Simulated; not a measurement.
# C2H4O2SSi: results and run times by method

C2H4O2SSi (SMILES O=C1OC[SiH2]S1) has 10 atoms, and is taken here as neutral and with spin multiplicity 1. A geometry optimisation at the BHLYP-D4/STO-3G level (42 basis functions) finished in 45 s, on 1 thread of an Arm Neoverse N1. Every run below took under five minutes.

Neighbour distances at the start include: Si–S 2.12 Å, C–S 1.79 Å, Si–C 1.82 Å, C–O 1.28 to 1.42 Å. Geometry optimisation, computed with an electronic-structure code. Settings: STO-3G (42 functions). BHLYP-D4 took 45 s on 1 thread of an Arm Neoverse N1. Result: energy −905.91528 hartree, dipole 4.14 D.

Neighbour distances at the start include: Si–S 2.14 Å, C–S 1.85 Å, Si–C 1.93 Å, C–O 1.20 to 1.43 Å. Geometry optimisation, run with an electronic-structure code. Settings: def2-SVP (112 functions). PBE-D4 took 64 s on 1 thread of an Arm Neoverse V2. Result: energy −915.83322 hartree, dipole 4.37 D.

The BHLYP-D4/STO-3G run was launched with `dft run input.yaml --threads 1 --pin off --max-ram 2048MiB --backend cpu --events-out ev --progress --plain --runs-dir out`.

Each time is the wall time of a single run on a shared host, where other jobs can slow it. The times of the program are those of a development build of December 2026. Unless noted, its times include a search for a lower state from other starts. The results hold for the settings shown, and need not be converged.
